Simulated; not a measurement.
# The cost of calculations on AlSi3H9O3

AlSi3H9O3 (SMILES [SiH3][O][Al]([O][SiH3])[O][SiH3]) has 16 atoms, and is taken here as neutral and with spin multiplicity 3, which need not be its ground state. A run at the PBE-QIDH/def2-mTZVPP level (220 basis functions) finished in 2.9 min, on 2 threads of an AMD EPYC 7R13 (Zen 3).

Neighbour distances: Si–O 1.62 Å, Al–O 1.67 Å, Si–H 1.49 Å. Single point with forces, run with an electronic-structure code. Settings: aug-cc-pVTZ (545 functions); unrestricted. r²SCAN50-D3(BJ) took 22 s on one NVIDIA H100 GPU and 2 threads of an AMD EPYC 7R13 (Zen 3). Result: energy −1341.87375 hartree, dipole 3.60 D.

Another geometry was used too. Neighbour distances: Si–O 1.56 to 1.73 Å, Al–O 1.51 to 1.78 Å, Si–H 1.35 to 1.69 Å. The geometry need not be a minimum. Single point, run with an electronic-structure code. Settings: def2-mTZVPP (220 functions); unrestricted. PBE-QIDH (23 frozen orbitals) took 2.9 min on 2 threads of an AMD EPYC 7R13 (Zen 3). Result: energy −1340.91159 hartree.

The PBE-QIDH/def2-mTZVPP run was launched with `dft run in.yaml --threads 2 --pin off --events-out ev --progress --plain --max-ram 22528MiB --backend cpu`.

Each time is the wall time of a single run on a shared host, where other jobs can slow it. Other jobs may have used the GPU too. The times of the program are those of a development build of December 2026. Unless noted, its times include a search for a lower state from other starts. Results belong to these settings; their convergence is not shown here.
